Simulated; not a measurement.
Timings for In2H2O4: PBE, CCSD(T) and more

In2H2O4 has 8 atoms, and is taken here as neutral and with spin multiplicity 1. A run at the CCSD(T)/def2-SVP level (118 basis functions) finished in 31 s, on 4 threads of an Intel Xeon at 2.5 GHz, building on an earlier run. Every run below took under a minute.

Neighbour distances: In–In 2.93 Å, In–O 1.99 to 2.05 Å, O–H 0.97 Å. Single points, computed with an electronic-structure code. Settings: no search from other starts.

Method     Basis                        Energy (hartree)  Correlation energy (hartree)  HOMO–LUMO gap (eV)  Wall time  Hardware                                              Notes
PBE-D4     def2-TZVP (236 functions)    −682.28298        –                             2.70                6.0 s      4 threads, Intel Xeon at 2.5 GHz                      core potential; started from an earlier run
r²SCAN-D4  def2-TZVP (236 functions)    −682.57443        –                             3.10                4.9 s      4 threads, Intel Xeon Platinum 8259CL (Cascade Lake)  core potential; started from an earlier run
HF         STO-3G (76 functions)        −11662.32034      –                             12.40               3.2 s      4 threads, Intel Xeon at 2.5 GHz
LC-ωPBE    def2-TZVP (236 functions)    −682.43973        –                             9.67                9.0 s      4 threads, Intel Xeon at 2.5 GHz                      core potential; started from an earlier run
PBE0-D4    def2-TZVP (236 functions)    −682.24721        –                             4.85                13 s       4 threads, Intel Xeon at 2.5 GHz                      core potential; started from an earlier run
ωB97M-V    def2-TZVP (236 functions)    −682.38286        –                             8.95                21 s       4 threads, Intel Xeon at 2.5 GHz                      core potential; started from an earlier run
PBE-QIDH   def2-mTZVPP (178 functions)  −681.62570        –                             –                   11 s       4 threads, Intel Xeon at 2.5 GHz                      12 frozen orbitals; core potential
MP2        def2-TZVP (236 functions)    −680.73875        −1.54177                      –                   12 s       4 threads, Intel Xeon at 2.5 GHz                      12 frozen orbitals; core potential; started from an earlier run
RPA@PBE    def2-TZVP (236 functions)    −681.29997        −2.22773                      –                   15 s       4 threads, Intel Xeon at 2.5 GHz                      12 frozen orbitals; core potential; started from an earlier run
CCSD(T)    def2-SVP (118 functions)     −679.76605        −0.98173                      –                   31 s       4 threads, Intel Xeon at 2.5 GHz                      12 frozen orbitals; core potential; started from an earlier run

No ratio to PBE-D4/def2-TZVP is drawn for the higher levels, because of different hardware or settings or a start from an earlier run.

The CCSD(T)/def2-SVP run was launched with:
    dft run in.yaml --threads 4 --pin off --events-out ev --progress --plain --max-ram 4787MiB

Times are wall-clock times, each measured once on a shared host, where other jobs can slow it. The program was a development build of December 2026, and later builds may differ in speed. Results belong to these settings; their convergence is not shown here.
